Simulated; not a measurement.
# Timings for C2H8N2O2W: PBE, PBE0 and more

C2H8N2O2W has 15 atoms, and is taken here with a charge of +1 and with spin multiplicity 2. A run at the PBE0-D4/def2-TZVP level (274 basis functions) needed 24 s, on 4 threads of an Arm Neoverse V2. Every run below took under a minute.

Neighbour distances include: W–O 1.93 Å, W–N 1.77 Å, C–N 1.42 Å, O–H 0.97 Å. Single points, run with an electronic-structure code. Settings: def2-TZVP (274 functions); unrestricted; no search from other starts; core potential. Hardware for each run: 4 threads of an Arm Neoverse V2.

| Method | Energy (hartree) | Wall time | Notes |
| --- | --- | --- | --- |
| PBE-D4 | −407.73130 | 6.5 s | started from an earlier run |
| HF | −405.36140 | 15 s | started from an earlier run |
| PBE0-D4 | −407.65420 | 24 s |  |

No ratio to PBE-D4 is drawn for PBE0-D4, since the runs differ in settings. ⟨S²⟩ of the unrestricted determinant reaches 1.27, against 0.75 for a pure spin state.

The PBE0-D4 run was launched with `dft run in.yaml --threads 4 --pin off --events-out ev --progress --plain --max-ram 4787MiB`.

Times are wall-clock times, each measured once on a host shared with other jobs, which makes it rough. The times of the program are those of a development build of December 2026. Results belong to these settings; their convergence is not shown here.
